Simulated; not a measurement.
# How long does CCSD(T) take for C4H5ClN2S?

C4H5ClN2S (SMILES ClCCc1ncsn1) has 13 atoms, and is taken here as neutral and with spin multiplicity 1. A run at the CCSD(T)/def2-SVP level (145 basis functions) needed 34 s, on 4 threads of an Arm Neoverse V1. Every run below took under a minute.

Neighbour distances include: C–Cl 1.80 Å, N–S 1.67 Å, C–S 1.73 Å, C–N 1.31 to 1.37 Å. Single points, run with an electronic-structure code. Each run used 4 threads of an Arm Neoverse V1.
- PBE0 (def2-SVPD, 214 functions; also forces): 7.2 s; energy −1122.29636 hartree, HOMO–LUMO gap 6.49 eV, dipole 2.34 D
- MP2 (def2-TZVPP, 340 functions; 16 frozen orbitals): 14 s; energy −1121.83415 hartree, correlation energy −1.41236 hartree
- CCSD(T) (def2-SVP, 145 functions; 16 frozen orbitals): 34 s; energy −1121.04215 hartree, correlation energy −1.22511 hartree

No ratio to PBE0/def2-SVPD is drawn for MP2/def2-TZVPP or CCSD(T)/def2-SVP, since the runs differ in settings.

Another geometry was used too. Neighbour distances include: C–Cl 1.78 Å, N–S 1.63 Å, C–S 1.73 Å, C–N 1.29 to 1.35 Å. Single point, computed with an electronic-structure code. Settings: def2-SVP (145 functions); no search from other starts. r²SCAN-D4 took 2.2 s on 4 threads of an Arm Neoverse V1. Result: energy −1122.65692 hartree.

The CCSD(T)/def2-SVP run was launched with `dft run input.yaml --threads 4 --pin off --max-ram 7830MiB --events-out events.jsonl --progress --plain --runs-dir runs`.

Each time is the wall time of a single run on a host shared with other jobs, which makes it rough. The times of the program are those of a development build of December 2026. Unless noted, its times include a search for a lower state from other starts. The results hold for the settings shown, and need not be converged.
